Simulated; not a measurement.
# What PBE and CCSD(T) cost for FeO3

FeO3 has 4 atoms, and is taken here as neutral and with spin multiplicity 3, which need not be its ground state. A run at the CCSD(T)/def2-TZVPP level (157 basis functions) finished in 6.4 min, on 4 threads of an Intel Xeon at 2.5 GHz, building on an earlier run.

Neighbour distances: Fe–O 1.59 to 1.79 Å, O–O 1.22 Å. Single points, computed with an electronic-structure code. Settings: unrestricted; no search from other starts. Each run used 4 threads of an Intel Xeon at 2.5 GHz.

| Method | Basis | Energy (hartree) | Correlation energy (hartree) | Wall time | Notes |
| --- | --- | --- | --- | --- | --- |
| LDA | def2-TZVP (138 functions) | −1485.35765 | – | 14 s | started from an earlier run |
| PBE-D4 | def2-TZVP (138 functions) | −1488.94268 | – | 6.5 s | started from an earlier run |
| B97M-V | def2-TZVP (138 functions) | −1489.00351 | – | 2.2 min | started from an earlier run |
| r²SCAN-D4 | def2-TZVP (138 functions) | −1489.25118 | – | 22 s | started from an earlier run |
| HF | STO-3G (33 functions) | −1470.46485 | – | 1.6 s |  |
| HSE06-D4 | def2-TZVP (138 functions) | −1488.85944 | – | 19 s | started from an earlier run |
| LC-ωPBE | def2-TZVP (138 functions) | −1488.98986 | – | 11 s | started from an earlier run |
| PBE0-D4 | def2-TZVP (138 functions) | −1488.87391 | – | 13 s | started from an earlier run |
| MP2 | def2-TZVP (138 functions) | −1488.04472 | −1.17272 | 8.1 s | 8 frozen orbitals; started from an earlier run |
| RPA@PBE | def2-TZVP (138 functions) | −1488.56029 | −1.94495 | 21 s | 8 frozen orbitals; started from an earlier run |
| CCSD(T) | def2-TZVPP (157 functions) | −1488.21244 | −1.25357 | 6.4 min | 8 frozen orbitals; started from an earlier run |

No ratio to PBE-D4/def2-TZVP is drawn for the higher levels, because of different settings or a start from an earlier run. ⟨S²⟩ of the unrestricted determinant reaches 4.52, against 2.00 for a pure spin state. The T1 diagnostic reaches 0.060, so coupled cluster is less dependable here than usual.

The CCSD(T)/def2-TZVPP run was launched with `dft run in.yaml --threads 4 --pin off --events-out ev --progress --plain --max-ram 3916MiB`.

Times are wall-clock times, each measured once on a host shared with other jobs, which makes it rough. The times of the program are those of a development build of December 2026. Results belong to these settings; their convergence is not shown here.
